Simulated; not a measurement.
# How long does r²SCAN take for LiBHOCl?

LiBHOCl has 5 atoms, and is taken here as neutral and with spin multiplicity 1. A run at the r²SCAN-D4/def2-SVP level (60 basis functions) finished in 1.8 s, on 1 thread of an Arm Neoverse V1.

Neighbour distances include: B–Cl 1.63 Å, Li–Cl 2.33 Å, B–O 1.19 Å, Li–B 2.14 Å. Single points, run with an electronic-structure code. Hardware for each run: 1 thread of an Arm Neoverse V1.

| Method | Basis | Energy (hartree) | Wall time | Notes |
| --- | --- | --- | --- | --- |
| r²SCAN-D4 | def2-SVP (60 functions) | −568.08870 | 1.8 s | no search from other starts |
| HF | STO-3G (25 functions) | −560.73217 | 0.12 s |  |

No ratio is drawn from the two times, since the runs differ in settings.

The r²SCAN-D4/def2-SVP run was launched with `dft run input.yaml --threads 1 --pin off --max-ram 2610MiB --events-out events.jsonl --progress --plain --runs-dir runs`.

Each time is the wall time of a single run on a host shared with other jobs, which makes it rough. The times of the program are those of a development build of December 2026. Unless noted, its times include a search for a lower state from other starts. The results hold for the settings shown, and need not be converged.
